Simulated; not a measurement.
# What PBEsol and r²SCAN cost for RbMgH3

The system is a crystal of composition RbMgH3. A relaxation of cell and atoms at the r²SCAN+rVV10 level (5 atoms, 8×8×8 k mesh) needed 2.1 min, on 2 threads of an AMD EPYC (Zen 3).

Starting cell: 5 atoms, space group R3m, edges of 7.164 Å, angles of 27.4°, 13.72 Å³ per atom. Relaxation of cell and atoms, computed with an electronic-structure code. Settings: plane waves to 500 eV with PAW; an 8×8×8 k mesh; no spin polarisation. r²SCAN+rVV10 took 2.1 min on 2 threads of an AMD EPYC (Zen 3). Result: relaxed volume 13.80 Å³/atom, gap 1.74 eV.

Starting cell: 10 atoms, space group P1, edges of 7.182, 14.548 and 7.165 Å, angles of 27°, 26.8° and 26.8°, 13.48 Å³ per atom. Relaxation of cell and atoms, run with an electronic-structure code. Settings: plane waves to 420 eV with PAW; a 6×4×6 k mesh; no spin polarisation. PBEsol took 11 min on 2 threads of an AMD EPYC (Zen 3). Result: relaxed volume 15.49 Å³/atom, gap 2.63 eV.

The r²SCAN+rVV10 run was launched with `dft run input.yaml --threads 2 --pin off --max-ram 2211MiB --backend cpu --events-out ev --progress --plain --runs-dir out`.

Times are wall-clock times, each measured once on a host shared with other jobs, which makes it rough. The times of the program are those of a development build of December 2026. Gaps are read on the k mesh, which can miss the band edges. The results hold for the settings shown, and need not be converged.
